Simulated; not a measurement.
# C6H15AsO3 at 3 levels of theory: results, times and hardware

C6H15AsO3 has 25 atoms, and is taken here as neutral and with spin multiplicity 3, which need not be its ground state. A run at the PBE0-D4/def2-TZVP level (417 basis functions) finished in 4.3 min, on 4 threads of an Intel Xeon at 2.5 GHz. Every run below took under five minutes.

Neighbour distances: As–O 1.79 Å, C–O 1.42 Å, C–C 1.51 Å, C–H 1.10 to 1.11 Å. Single points, run with an electronic-structure code. Settings: def2-TZVP (417 functions); unrestricted; no search from other starts. Each one ran with 4 threads of an Intel Xeon at 2.5 GHz.
- PBE-D4 (started from an earlier run): 83 s; energy −2698.37019 hartree
- r²SCAN-D4 (started from an earlier run): 2.6 min; energy −2698.99089 hartree
- PBE0-D4: 4.3 min; energy −2698.45617 hartree

No ratio to PBE-D4 is drawn for r²SCAN-D4 or PBE0-D4, because of different settings or a start from an earlier run.

The PBE0-D4 run was launched with `dft run in.yaml --threads 4 --pin off --events-out ev --progress --plain --max-ram 6963MiB`.

Each time is the wall time of a single run on a host shared with other jobs, which makes it rough. The times of the program are those of a development build of December 2026. Results belong to these settings; their convergence is not shown here.
